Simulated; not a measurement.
# The cost of calculations on Ca2In

The system is a crystal of composition Ca2In. A run at the r²SCAN level (6 atoms, 8×8×4 k mesh) took 53 s, on 1 thread of an Intel Xeon Platinum 8259CL (Cascade Lake). Every run below took under five minutes.

Cell: 6 atoms, space group P4/nmm, edges of 4.797, 4.797 and 8.925 Å, angles of 90°, 34.24 Å³ per atom. Single points with forces and stress, run with an electronic-structure code. Settings: an 8×8×4 k mesh; no spin polarisation. Each run used 1 thread of an Intel Xeon Platinum 8259CL (Cascade Lake).

| Method | Basis | Gap (eV) | Pressure (GPa) | Largest force (eV/Å) | Wall time | Notes |
| --- | --- | --- | --- | --- | --- | --- |
| PBE | PAW, 420 eV | none | 0.0 | 0.007 | 2.1 min | also bands on a path, DOS, Bader charges, populations and fields on a grid |
| r²SCAN | PAW, 500 eV | none | −0.3 | 0.055 | 53 s |  |

No cost ratio is given, since the runs differ in settings.

The r²SCAN run was launched with `dft run input.yaml --threads 1 --pin off --max-ram 2560MiB --backend cpu --events-out ev --progress --plain --runs-dir out`.

Each time is the wall time of a single run on a shared host, where other jobs can slow it. The program was a development build of December 2026, and later builds may differ in speed. Results belong to these settings; their convergence is not shown here.
